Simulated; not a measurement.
# What PBE and HSE06 cost for Si

The system is a crystal of composition Si. A run at the HSE06 level (8 atoms, 4×4×2 k mesh) needed 3.0 min, on 4 threads of an AMD EPYC (Zen 3). Every run below took under five minutes.

Cell: 8 atoms, space group C2/m, edges of 7.183, 7.183 and 6.335 Å, angles of 96.5°, 96.5° and 31.1°, 20.95 Å³ per atom. Single points with forces, stress and bands on a path, computed with an electronic-structure code. Settings: no spin polarisation. Hardware for each run: 4 threads of an AMD EPYC (Zen 3).
- PBE (plane waves to 420 eV with PAW; 8×8×4 mesh; also fields on a grid): 15 s; gap 0.26 eV, pressure 1.2 GPa, largest force 0.033 eV/Å
- r²SCAN (plane waves to 500 eV with PAW; 8×8×4 mesh; also fields on a grid): 27 s; gap 0.41 eV, pressure 0.0 GPa, largest force 0.005 eV/Å
- HSE06 (plane waves to 420 eV with PAW; 4×4×2 mesh): 3.0 min; gap 0.81 eV, pressure −0.2 GPa, largest force 0.063 eV/Å
- PBE0 (plane waves to 420 eV with PAW; 4×4×2 mesh; also fields on a grid): 3.1 min; gap 1.46 eV, pressure −0.4 GPa, largest force 0.063 eV/Å

No ratio to PBE is drawn for r²SCAN, HSE06 or PBE0, since the runs differ in settings.

Starting cell: 8 atoms, space group C2/m, edges of 7.177, 7.177 and 6.333 Å, angles of 96.5°, 96.5° and 31.1°, 20.90 Å³ per atom. Relaxations of cell and atoms, computed with an electronic-structure code. Settings: a 10×10×6 k mesh; no spin polarisation.
- PBE (plane waves to 420 eV with PAW (an earlier set); also fields on a grid): 31 s on 4 threads of an Intel Xeon 6975P-C (Granite Rapids); relaxed volume 21.25 Å³/atom, gap 0.29 eV
- r²SCAN (plane waves to 500 eV with PAW): 3.1 min on 2 threads of an Arm Neoverse V1; relaxed volume 20.95 Å³/atom, gap 0.42 eV

No cost ratio is given, since the runs differ in hardware and settings.

The HSE06 run was launched with `dft run input.yaml --threads 4 --pin off --max-ram 5529MiB --backend cpu --events-out ev --progress --plain --runs-dir out`.

Times are wall-clock times, each measured once on a host shared with other jobs, which makes it rough. The program was a development build of December 2026, and later builds may differ in speed. Gaps are read on the k mesh, which can miss the band edges. Results belong to these settings; their convergence is not shown here.
